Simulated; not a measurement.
# The cost of calculations on Nb3H

The system is a periodic cell of composition Nb3H. A run at the r²SCAN level (8 atoms, 10×8×8 k mesh) finished in 9.2 min, on 1 thread of an Intel Xeon Platinum 8488C (Sapphire Rapids). Every run below took under ten minutes.

Cell: 8 atoms, space group P-1, edges of 4.769, 5.579 and 5.579 Å, angles of 63.4°, 64.7° and 64.5°, 14.33 Å³ per atom. Single points with forces, stress, bands on a path, DOS, Bader charges, populations and fields on a grid, run with an electronic-structure code. Settings: a 10×8×8 k mesh; no spin polarisation. Hardware for each run: 1 thread of an Intel Xeon Platinum 8488C (Sapphire Rapids).

| Method | Basis | Gap (eV) | Pressure (GPa) | Largest force (eV/Å) | Wall time |
| --- | --- | --- | --- | --- | --- |
| PBE | PAW, 420 eV | none | 0.0 | 0.007 | 6.5 min |
| r²SCAN | PAW, 500 eV | none | −1.1 | 0.040 | 9.2 min |

No ratio is drawn from the two times, since the runs differ in settings.

The r²SCAN run was launched with `dft run input.yaml --threads 1 --pin off --max-ram 2560MiB --backend cpu --events-out ev --progress --plain --runs-dir out`.

Times are wall-clock times, each measured once on a shared host, where other jobs can slow it. The program was a development build of December 2026, and later builds may differ in speed. Results belong to these settings; their convergence is not shown here.
